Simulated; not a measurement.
# HfH3Se3F: results and run times by method

HfH3Se3F (SMILES [F][Hf]([SeH])([SeH])[SeH]) has 8 atoms, and is taken here as neutral and with spin multiplicity 1. A run at the CCSD(T)/def2-TZVPP level (273 basis functions) finished in 18 s, on one NVIDIA H100 GPU and 2 threads of an AMD EPYC 7R13 (Zen 3).

Neighbour distances: Hf–Se 2.57 Å, Hf–F 1.88 Å, Se–H 1.47 Å. Single points, computed with an electronic-structure code. Settings: core potential. Each one ran with one NVIDIA H100 GPU and 2 threads of an AMD EPYC 7R13 (Zen 3).

| Method | Basis | Energy (hartree) | Correlation energy (hartree) | HOMO–LUMO gap (eV) | Dipole (D) | Wall time | Notes |
| --- | --- | --- | --- | --- | --- | --- | --- |
| LDA | def2-TZVPP (273 functions) | −7343.59364 | – | 3.46 | – | 6.0 s |  |
| revPBE-D4 | def2-TZVPP (273 functions) | −7354.05004 | – | 3.55 | – | 6.0 s |  |
| B97M-V | def2-TZVPP (273 functions) | −7353.27098 | – | 4.00 | – | 10 s |  |
| r²SCAN-D4 | def2-TZVPP (273 functions) | −7354.57065 | – | 3.96 | 1.21 | 6.5 s | also forces |
| CAM-B3LYP-D4 | def2-TZVPP (273 functions) | −7354.92188 | – | 7.66 | – | 8.5 s |  |
| HSE06-D4 | def2-TZVPP (273 functions) | −7353.66484 | – | 4.64 | – | 8.0 s |  |
| PBE0-D4 | def2-TZVPP (273 functions) | −7353.66113 | – | 5.40 | – | 7.0 s |  |
| PBE-QIDH | def2-TZVPP (273 functions) | −7352.61344 | – | – | – | 12 s | 28 frozen orbitals |
| MP2 | def2-QZVPP (495 functions) | −7351.01542 | −2.38185 | – | – | 14 s | 28 frozen orbitals |
| RPA@PBE | def2-TZVPP (273 functions) | −7350.48360 | −2.09663 | – | – | 9.0 s | 28 frozen orbitals |
| CCSD(T) | def2-TZVPP (273 functions) | −7349.95145 | −1.46494 | – | – | 18 s | 28 frozen orbitals |

No ratio to LDA/def2-TZVPP is drawn for the higher levels, because of different settings or a GPU on a shared host. A busy host probably lengthened several of these runs.

The CCSD(T)/def2-TZVPP run was launched with `dft run in.yaml --threads 2 --pin off --events-out ev --progress --plain --max-ram 32768MiB --backend cuda --devices 0, --max-vram 18GiB`.

Each time is the wall time of a single run on a host shared with other jobs, which makes it rough. Other jobs may have used the GPU too. The program was a development build of December 2026, and later builds may differ in speed. Unless noted, its times include a search for a lower state from other starts. Results belong to these settings; their convergence is not shown here.
